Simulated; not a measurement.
# How long does RPA@PBE take for TiN2?

TiN2 has 3 atoms, and is taken here with a charge of +1 and with spin multiplicity 6, which need not be its ground state. A run at the RPA@PBE/def2-SVP level (59 basis functions) needed 19 s, on 1 thread of an AMD EPYC 7R13 (Zen 3).

Neighbour distances: Ti–N 1.83 Å. Single points, run with an electronic-structure code. Settings: def2-SVP (59 functions); unrestricted. Each one ran with 1 thread of an AMD EPYC 7R13 (Zen 3).

| Method | Energy (hartree) | Correlation energy (hartree) | Wall time | Notes |
| --- | --- | --- | --- | --- |
| PBE | −957.86573 | – | 21 s |  |
| B97M-V | −957.96563 | – | 2.4 min |  |
| r²SCAN | −958.12294 | – | 54 s |  |
| HF | −956.67182 | – | 28 s |  |
| B3LYP | −958.21155 | – | 25 s |  |
| PBE0 | −957.86859 | – | 12 s |  |
| ωB97M-V | −958.09880 | – | 56 s |  |
| B2PLYP | −957.83571 | – | 30 s | 11 frozen orbitals |
| RPA@PBE | −957.16121 | −0.62099 | 19 s | 11 frozen orbitals |

No ratio to PBE is drawn for the higher levels, because of searches for a lower state. ⟨S²⟩ of the unrestricted determinant reaches 9.30, against 8.75 for a pure spin state.

The RPA@PBE run was launched with `dft run in.yaml --threads 1 --pin off --events-out ev --progress --plain --max-ram 4096MiB --backend cpu`.

Times are wall-clock times, each measured once on a host shared with other jobs, which makes it rough. The times of the program are those of a development build of December 2026. Unless noted, its times include a search for a lower state from other starts. The results hold for the settings shown, and need not be converged.
